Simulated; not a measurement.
# How long does r²SCAN take for IrO3?

The system is a crystal of composition IrO3. A relaxation of cell and atoms at the r²SCAN level (16 atoms, 8×8×6 k mesh) needed 4.4 min, on 4 threads of an Arm Neoverse V1. Every run below took under ten minutes.

Starting cell: 16 atoms, space group Cmcm, edges of 5.052, 5.052 and 7.287 Å, angles of 90°, 90° and 91.3°, 11.62 Å³ per atom. Relaxations of cell and atoms, run with an electronic-structure code. Settings: an 8×8×6 k mesh; no spin polarisation.

| Method | Basis | Relaxed volume (Å³/atom) | Gap (eV) | Wall time | Hardware |
| --- | --- | --- | --- | --- | --- |
| PBE | PAW, 420 eV | 11.91 | none | 8.4 min | 1 thread, Intel Xeon Platinum 8375C (Ice Lake) |
| r²SCAN | PAW, 500 eV | 11.52 | none | 4.4 min | 4 threads, Arm Neoverse V1 |

No cost ratio is given, since the runs differ in hardware and settings.

The r²SCAN run was launched with `dft run input.yaml --threads 4 --pin off --max-ram 8192MiB --backend cpu --events-out ev --progress --plain --runs-dir out`.

Each time is the wall time of a single run on a shared host, where other jobs can slow it. The program was a development build of December 2026, and later builds may differ in speed. Results belong to these settings; their convergence is not shown here.
